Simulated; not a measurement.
B3AsP2: results and run times by method

The system is a crystal of composition B3AsP2. A run at the HSE06 level (6 atoms, 6×6×6 k mesh) took 83 s, on 4 threads of an Intel Xeon 6975P-C (Granite Rapids). Every run below took under five minutes.

Cell: 6 atoms, space group I-4m2, edges of 7.306 Å, angles of 154.2°, 154.2° and 36.8°, 12.31 Å³ per atom. Single points with forces, stress and bands on a path, run with an electronic-structure code. Settings: no spin polarisation. Each one ran with 4 threads of an Intel Xeon 6975P-C (Granite Rapids).

Method  Basis        k mesh    Gap (eV)  Pressure (GPa)  Largest force (eV/Å)  Wall time  Notes
PBE     PAW, 420 eV  10×10×10  1.09      1.6             0.086                 3.3 s
r²SCAN  PAW, 500 eV  10×10×10  1.25      0.0             0.003                 5.1 s
HSE06   PAW, 420 eV  6×6×6     1.79      −1.3            0.018                 83 s
PBE0    PAW, 420 eV  6×6×6     2.47      −1.4            0.021                 88 s       also fields on a grid

No ratio to PBE is drawn for r²SCAN, HSE06 or PBE0, since the runs differ in settings.

Starting cell: 6 atoms, space group I-4m2, edges of 7.333 Å, angles of 154.2°, 154.2° and 36.8°, 12.44 Å³ per atom. Relaxation of cell and atoms, run with an electronic-structure code. Settings: plane waves to 500 eV with PAW; a 10×10×10 k mesh; no spin polarisation. r²SCAN took 16 s on 4 threads of an Intel Xeon 6975P-C (Granite Rapids). Result: relaxed volume 12.31 Å³/atom, gap 1.25 eV.

The HSE06 run was launched with:
    dft run input.yaml --threads 4 --pin off --max-ram 6451MiB --backend cpu --events-out ev --progress --plain --runs-dir out

Each time is the wall time of a single run on a shared host, where other jobs can slow it. The times of the program are those of a development build of December 2026. Gaps are read on the k mesh, which can miss the band edges. The results hold for the settings shown, and need not be converged.
